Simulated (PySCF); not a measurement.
# How long does PBE0 take for ZnF3?

ZnF3 has 4 atoms, and is taken here with a charge of −1 and with spin multiplicity 1. An NMR calculation at the PBE0/aug-pcSseg-2 level (254 basis functions) took 33 s in PySCF, on 1 thread of an AMD EPYC 7B13 (Zen 3). Every run below took under a minute.

Neighbour distances: Zn–F 1.85 Å. TDDFT calculation with polarisability, run with PySCF 2.14.0 (with in-house routines). Settings: def2-TZVPD (171 functions); density fitting. CAM-B3LYP (6 singlets and 2 triplets) took 16 s on 1 thread of an AMD EPYC 7B13 (Zen 3). Result: lowest singlet excitation 6.67 eV, HOMO–LUMO gap 9.66 eV.

The geometry is the same as above. NMR calculation with field gradients, run with PySCF 2.14.0 (with in-house routines). Settings: aug-pcSseg-2 (254 functions); density fitting. PBE0 took 33 s on 1 thread of an AMD EPYC 7B13 (Zen 3). Result: HOMO–LUMO gap 7.35 eV.

Each time is the wall time of a single run on a shared host, where other jobs can slow it. The results hold for the settings shown, and need not be converged.
